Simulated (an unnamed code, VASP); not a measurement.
ZnH2S2O8 at 2 levels of theory: results, times and hardware

The system is a periodic cell of composition ZnH2S2O8. A run at the r²SCAN level (26 atoms, 6×3×4 k mesh) finished in 2.5 min in the unnamed code, on 1 thread of an Arm Neoverse V2.

Cell: 26 atoms, space group P2_1/c, edges of 4.976, 8.377 and 8.315 Å, angles of 90°, 117.1° and 90°, 11.86 Å³ per atom. Single points with forces, stress, populations and field gradients, run with the unnamed code. Settings: a 6×3×4 k mesh; no spin polarisation. Each one ran with 1 thread of an Arm Neoverse V2.

Method  Basis        Gap (eV)  Pressure (GPa)  Largest force (eV/Å)  Wall time
PBE     PAW, 420 eV  4.68      1.1             0.296                 74 s
r²SCAN  PAW, 500 eV  5.38      −4.3            0.511                 2.5 min

No ratio is drawn from the two times, since the runs differ in settings.

The cell is the same as above. Single point with forces, stress and field gradients, computed with VASP 6.6.1. Settings: plane waves to 580 eV with PAW (H, O, S, Zn); a 6×3×4 k mesh; no spin polarisation. r²SCAN result: gap 5.35 eV, pressure −5.4 GPa, largest force 0.608 eV/Å.

The forces show that the atoms are well away from equilibrium.

The r²SCAN (unnamed code) run was launched with:
    dft run input.yaml --threads 1 --pin off --max-ram 2560MiB --backend cpu --events-out ev --progress --plain --runs-dir out

Times are wall-clock times, each measured once on a host shared with other jobs, which makes it rough. The times of the unnamed code are those of a development build of December 2026. Gaps are read on the k mesh, which can miss the band edges. The results hold for the settings shown, and need not be converged.
